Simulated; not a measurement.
# CH6N2OSi: results and run times by method

CH6N2OSi (SMILES N[Si]1(O)CN1) has 11 atoms, and is taken here as neutral and with spin multiplicity 1. A run at the CCSD(T)/def2-TZVPP level (250 basis functions) needed 2.1 min, on 4 threads of an Arm Neoverse V1.

Neighbour distances include: Si–O 1.64 Å, Si–N 1.68 to 1.70 Å, Si–C 1.81 Å, C–N 1.53 Å. Single points, computed with an electronic-structure code. Each one ran with 4 threads of an Arm Neoverse V1.

| Method | Basis | Energy (hartree) | Correlation energy (hartree) | HOMO–LUMO gap (eV) | Dipole (D) | Wall time | Notes |
| --- | --- | --- | --- | --- | --- | --- | --- |
| PBE-D4 | def2-TZVPP (250 functions) | −515.69836 | – | 4.70 | 1.79 | 2.2 s | also forces |
| r²SCAN-D4 | def2-TZVPP (250 functions) | −515.96228 | – | 5.55 | 1.84 | 4.2 s | also forces |
| B3LYP-D4 | def2-TZVPP (250 functions) | −516.14173 | – | 6.32 | 1.84 | 3.8 s | also forces |
| PBE0-D4 | def2-TZVPP (250 functions) | −515.73618 | – | 6.90 | – | 2.5 s |  |
| ωB97X-V | def2-TZVPP (250 functions) | −515.98789 | – | 11.23 | – | 7.0 s |  |
| B2PLYP | def2-TZVPP (250 functions) | −515.81701 | – | – | – | 4.6 s | 9 frozen orbitals |
| MP2 | def2-QZVPP (478 functions) | −515.26011 | −1.01627 | – | – | 21 s | 9 frozen orbitals |
| CCSD(T) | def2-TZVPP (250 functions) | −515.23544 | −1.01226 | – | – | 2.1 min | 9 frozen orbitals |

With matching settings and hardware, r²SCAN-D4/def2-TZVPP took about 1.8 times as long as PBE-D4/def2-TZVPP, and B3LYP-D4/def2-TZVPP about 1.7 times. No ratio to PBE-D4/def2-TZVPP is drawn for the other higher levels, since the runs differ in settings.

The CCSD(T)/def2-TZVPP run was launched with `dft run in.yaml --threads 4 --pin off --events-out ev --progress --plain --max-ram 10444MiB`.

Each time is the wall time of a single run on a shared host, where other jobs can slow it. The program was a development build of December 2026, and later builds may differ in speed. Unless noted, its times include a search for a lower state from other starts. Results belong to these settings; their convergence is not shown here.
